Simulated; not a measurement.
Ag2: results and run times by method

Ag2 (SMILES [Ag][Ag]) has 2 atoms, and is taken here as neutral and with spin multiplicity 3, which need not be its ground state. A run at the CAM-B3LYP/def2-mTZVPP level (66 basis functions) needed 2.2 s, on 2 threads of an AMD EPYC 7R13 (Zen 3). Every run below took under a minute.

Neighbour distances: Ag–Ag 2.58 Å. Single point with forces, computed with an electronic-structure code. Settings: def2-mTZVPP (66 functions); unrestricted; core potential. CAM-B3LYP took 2.2 s on 2 threads of an AMD EPYC 7R13 (Zen 3). Result: energy −293.86538 hartree.

Another geometry was used too. Neighbour distances: Ag–Ag 2.26 Å. The geometry need not be a minimum. Single point with forces, run with an electronic-structure code. Settings: def2-mTZVPP (66 functions); unrestricted; core potential. B97M-V took 10 s on 2 threads of an AMD EPYC 7R13 (Zen 3). Result: energy −293.88049 hartree.

The CAM-B3LYP run was launched with:
    dft run in.yaml --threads 2 --pin off --events-out ev --progress --plain --max-ram 32768MiB --backend cpu

Each time is the wall time of a single run on a shared host, where other jobs can slow it. The program was a development build of December 2026, and later builds may differ in speed. Unless noted, its times include a search for a lower state from other starts. The results hold for the settings shown, and need not be converged.
